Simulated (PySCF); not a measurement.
# C6H6FN at 2 levels of theory: results, times and hardware

C6H6FN (SMILES CCC(F)C#CC#N) has 14 atoms, and is taken here as neutral and with spin multiplicity 1. An NMR calculation at the PBE0/pcSseg-1 level (166 basis functions) finished in 19 s in PySCF, on 1 thread of an Arm Neoverse V1. Every run below took under a minute.

Neighbour distances: C–F 1.40 Å, C–N 1.20 Å, C–C 1.21 to 1.56 Å, C–H 1.12 to 1.26 Å. TDDFT calculation with polarisability, computed with PySCF 2.14.0 (with in-house routines). Settings: def2-SVPD (211 functions); density fitting. CAM-B3LYP (5 singlets and 2 triplets) took 38 s on 1 thread of an Arm Neoverse V1. Result: lowest singlet excitation 4.51 eV, HOMO–LUMO gap 8.87 eV.

The geometry is the same as above. NMR calculation with field gradients, computed with PySCF 2.14.0 (with in-house routines). Settings: pcSseg-1 (166 functions); density fitting. PBE0 took 19 s on 1 thread of an Arm Neoverse V1. Result: mean C shielding 111.1 ppm, mean H shielding 26.64 ppm, HOMO–LUMO gap 6.51 eV.

Times are wall-clock times, each measured once on a shared host, where other jobs can slow it. The results hold for the settings shown, and need not be converged.
